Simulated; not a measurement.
# What r²SCAN and PBE0 cost for C3H7BeF

C3H7BeF (SMILES CC[CH2][Be][F]) has 12 atoms, and is taken here as neutral and with spin multiplicity 3, which need not be its ground state. A run at the PBE0/def2-TZVPD level (236 basis functions) needed 81 s, on 2 threads of an AMD EPYC (Zen 3). Every run below took under five minutes.

Neighbour distances: Be–F 1.39 Å, C–C 1.53 to 1.54 Å, Be–C 1.67 Å, C–H 1.10 to 1.11 Å. Single point, run with an electronic-structure code. Settings: def2-TZVPD (236 functions); unrestricted. PBE0 took 81 s on 2 threads of an AMD EPYC (Zen 3). Result: energy −232.78767 hartree.

Another geometry was used too. Neighbour distances: Be–F 1.38 Å, C–C 1.53 to 1.54 Å, Be–C 1.73 Å, C–H 1.09 Å. Single point, run with an electronic-structure code. Settings: def2-SVP (100 functions); unrestricted; no search from other starts. r²SCAN-D4 took 12 s on 2 threads of an AMD EPYC (Zen 3). Result: energy −232.64651 hartree.

The PBE0/def2-TZVPD run was launched with `dft run input.yaml --threads 2 --pin off --max-ram 4350MiB --events-out events.jsonl --progress --plain --runs-dir runs`.

Times are wall-clock times, each measured once on a shared host, where other jobs can slow it. The times of the program are those of a development build of December 2026. Unless noted, its times include a search for a lower state from other starts. The results hold for the settings shown, and need not be converged.
